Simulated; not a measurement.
# CH4BClSi: results and run times by method

CH4BClSi (SMILES [SiH2]=CBCl) has 8 atoms, and is taken here as neutral and with spin multiplicity 1. A run at the CCSD(T)/def2-TZVPP level (202 basis functions) finished in 43 s, on 2 threads of an Intel Xeon Platinum 8259CL (Cascade Lake). Every run below took under a minute.

Neighbour distances include: B–Cl 1.76 Å, Si–C 1.71 Å, B–C 1.51 Å, Si–H 1.48 Å. Single points, computed with an electronic-structure code. Settings: def2-TZVPP (202 functions). Each one ran with 2 threads of an Intel Xeon Platinum 8259CL (Cascade Lake).

| Method | Energy (hartree) | Correlation energy (hartree) | HOMO–LUMO gap (eV) | Wall time | Notes |
| --- | --- | --- | --- | --- | --- |
| PBE-D4 | −814.66217 | – | – | 2.3 s |  |
| r²SCAN-D4 | −814.99538 | – | – | 3.9 s |  |
| B3LYP-D4 | −815.15026 | – | – | 3.1 s |  |
| PBE0-D4 | −814.73768 | – | 5.02 | 3.5 s |  |
| ωB97M-V | −815.01321 | – | – | 8.5 s |  |
| CCSD(T) | −813.99880 | −0.64446 | – | 43 s | 12 frozen orbitals |

With matching settings and hardware, r²SCAN-D4 took about 1.7 times as long as PBE-D4, ωB97M-V about 3.8 times and CCSD(T) about 19 times.

The CCSD(T) run was launched with `dft run in.yaml --threads 2 --pin off --events-out ev --progress --plain --max-ram 4352MiB`.

Times are wall-clock times, each measured once on a shared host, where other jobs can slow it. The program was a development build of December 2026, and later builds may differ in speed. Unless noted, its times include a search for a lower state from other starts. The results hold for the settings shown, and need not be converged.
